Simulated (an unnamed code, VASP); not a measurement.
# AuSn32C32: results and run times by method

The system is a supercell of composition AuSn32C32 with a charge of +1 per cell. A run at the HSE06 level (65 atoms, 1×1×1 shifted k mesh) needed 37 min in VASP, with 4 MPI ranks on an Intel Xeon Platinum 8259CL (Cascade Lake).

Cell: 65 atoms, edges of 10.068 Å, angles of 90°, 15.70 Å³ per atom. Single points with forces and stress, run with VASP 6.6.1. Settings: plane waves to 520 eV with PAW (Au, C, Sn_d); a 1×1×1 shifted k mesh; no spin polarisation; symmetry off.
- PBEsol: 17 min with 1 MPI rank on an Intel Xeon Platinum 8488C (Sapphire Rapids); largest force 0.025 eV/Å
- HSE06 (PRECFOCK = Fast): 37 min with 4 MPI ranks on an Intel Xeon Platinum 8259CL (Cascade Lake); largest force 0.062 eV/Å

No cost ratio is given, since the runs differ in hardware and settings. The time of HSE06 includes a first step with PBE, which took 4.7 min.

The cell is the same as above. Single point with forces, populations and analysis of states, computed with the unnamed code. Settings: plane waves to 420 eV with PAW; a 1×1×1 shifted k mesh; no spin polarisation; symmetry off. HSE06 result: gap 2.66 eV, largest force 0.051 eV/Å.

Each step of the HSE06 (VASP) run was launched with `mpirun -np 4 vasp_std > vasp.out`.

Times are wall-clock times, each measured once on a shared host, where other jobs can slow it. The unnamed code was a development build of December 2026. Gaps lie between the cell's highest filled and lowest empty level on the k mesh. Results belong to these settings; their convergence is not shown here.
